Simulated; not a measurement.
What PBE and PBE0 cost for C8H22B2

C8H22B2 has 32 atoms, and is taken here with a charge of +1 and with spin multiplicity 2. A run at the PBE0-D4/def2-TZVP level (442 basis functions) took 55 s, on 4 threads of an AMD EPYC 7B13 (Zen 3). Every run below took under a minute.

Neighbour distances include: C–C 1.54 Å, B–C 1.60 to 1.61 Å, B–B 1.83 Å, C–H 1.11 Å. Single points, run with an electronic-structure code. Settings: def2-TZVP (442 functions); unrestricted; no search from other starts. Each one ran with 4 threads of an AMD EPYC 7B13 (Zen 3).

Method   Energy (hartree)  Wall time  Notes
PBE-D4   −367.08759        15 s       started from an earlier run
PBE0-D4  −367.14695        55 s

No ratio is drawn from the two times, since the runs differ in settings.

The PBE0-D4 run was launched with:
    dft run in.yaml --threads 4 --pin off --events-out ev --progress --plain --max-ram 6963MiB

Times are wall-clock times, each measured once on a shared host, where other jobs can slow it. The program was a development build of December 2026, and later builds may differ in speed. The results hold for the settings shown, and need not be converged.
